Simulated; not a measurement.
# Timings for C4H5F3Si: r²SCAN, CCSD(T) and more

C4H5F3Si (SMILES F[Si](F)(F)C1=CCC1) has 13 atoms, and is taken here as neutral and with spin multiplicity 1. A run at the CCSD(T)/def2-SVP level (141 basis functions) took 31 s, on 4 threads of an Arm Neoverse V2. Every run below took under a minute.

Neighbour distances: Si–F 1.61 Å, Si–C 1.82 Å, C–C 1.35 to 1.57 Å, C–H 1.09 to 1.10 Å. Single points, run with an electronic-structure code. Each run used 4 threads of an Arm Neoverse V2.

| Method | Basis | Energy (hartree) | Correlation energy (hartree) | Wall time | Notes |
| --- | --- | --- | --- | --- | --- |
| MP2 | def2-TZVPP (329 functions) | −743.51258 | −1.50336 | 12 s | 12 frozen orbitals |
| CCSD(T) | def2-SVP (141 functions) | −742.58531 | −1.25005 | 31 s | 12 frozen orbitals |

No cost ratio is given, since the runs differ in settings.

Another geometry was used too. Neighbour distances: Si–F 1.59 Å, Si–C 1.85 Å, C–C 1.34 to 1.55 Å, C–H 1.07 to 1.09 Å. Single point, run with an electronic-structure code. Settings: def2-SVP (141 functions); no search from other starts. r²SCAN-D4 took 1.7 s on 4 threads of an Arm Neoverse V2. Result: energy −743.91517 hartree.

The CCSD(T)/def2-SVP run was launched with `dft run input.yaml --threads 4 --pin off --max-ram 7830MiB --events-out events.jsonl --progress --plain --runs-dir runs`.

Each time is the wall time of a single run on a host shared with other jobs, which makes it rough. The times of the program are those of a development build of December 2026. Unless noted, its times include a search for a lower state from other starts. Results belong to these settings; their convergence is not shown here.
